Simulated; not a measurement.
# What PBEsol and HSE06 cost for Pb24O47

The system is a supercell of composition Pb24O47 with a charge of +2 per cell. A run at the HSE06 level (71 atoms, 1×1×1 shifted k mesh) finished in 20 s, on one NVIDIA GB200 GPU and 8 threads of an Arm Neoverse V2. Every run below took under a minute.

Cell: 71 atoms, edges of 9.994, 9.994 and 10.229 Å, angles of 90°, 14.39 Å³ per atom. Single point with forces, populations and analysis of states, computed with an electronic-structure code. Settings: plane waves to 420 eV with PAW; a 1×1×1 shifted k mesh; no spin polarisation; symmetry off. HSE06 took 20 s on one NVIDIA GB200 GPU and 8 threads of an Arm Neoverse V2. Result: gap 1.39 eV, largest force 0.296 eV/Å.

At one k point in this cell, the results of HSE06 may be off.

Starting cell: 71 atoms, edges of 9.994, 9.994 and 10.229 Å, angles of 90°, 14.39 Å³ per atom. Its atoms' positions may differ from those above. Relaxation of the atoms, run with an electronic-structure code. Further output: populations. Settings: plane waves to 420 eV with PAW; a 1×1×1 shifted k mesh; no spin polarisation; symmetry off. PBEsol took 4.2 s on one NVIDIA GB200 GPU and 8 threads of an Arm Neoverse V2. Result: gap 0.39 eV.

The HSE06 run was launched with `dft run in.yaml --threads 8 --pin off --max-ram 118750MiB --runs-dir r --events-out ev --progress --plain --backend cuda --devices 0, --max-vram 170GiB`.

Each time is the wall time of a single run on a host shared with other jobs, which makes it rough. Other jobs may have used the GPU too. The program was a development build of December 2026, and later builds may differ in speed. Gaps lie between the cell's highest filled and lowest empty level on the k mesh. Results belong to these settings; their convergence is not shown here.
